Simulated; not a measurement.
# How long does r²SCANh take for GeSi2H8O?

GeSi2H8O has 12 atoms, and is taken here with a charge of +1 and with spin multiplicity 2. A run at the r²SCANh-D3(BJ)/cc-pVDZ level (117 basis functions) needed 7.0 s, on 4 threads of an Intel Xeon at 2.6 GHz. Every run below took under ten seconds.

Neighbour distances include: Ge–Si 2.38 to 2.39 Å, Ge–O 1.80 Å, Ge–H 1.55 Å, Si–H 1.49 Å. Single point with forces, computed with an electronic-structure code. Settings: cc-pVDZ (117 functions); unrestricted. r²SCANh-D3(BJ) took 7.0 s on 4 threads of an Intel Xeon at 2.6 GHz. Result: energy −2735.54004 hartree.

Another geometry was used too. Neighbour distances include: Ge–Si 2.37 Å, Ge–O 1.78 Å, Ge–H 1.51 Å, Si–H 1.41 to 1.61 Å. The geometry need not be a minimum. Single point, computed with an electronic-structure code. Settings: 6-31G* (98 functions); unrestricted. LDA took 1.6 s on 4 threads of an Intel Xeon at 2.6 GHz. Result: energy −2729.27151 hartree.

The r²SCANh-D3(BJ)/cc-pVDZ run was launched with `dft run in.yaml --threads 4 --pin off --events-out ev --progress --plain --max-ram 10444MiB`.

Each time is the wall time of a single run on a shared host, where other jobs can slow it. The program was a development build of December 2026, and later builds may differ in speed. Unless noted, its times include a search for a lower state from other starts. Results belong to these settings; their convergence is not shown here.
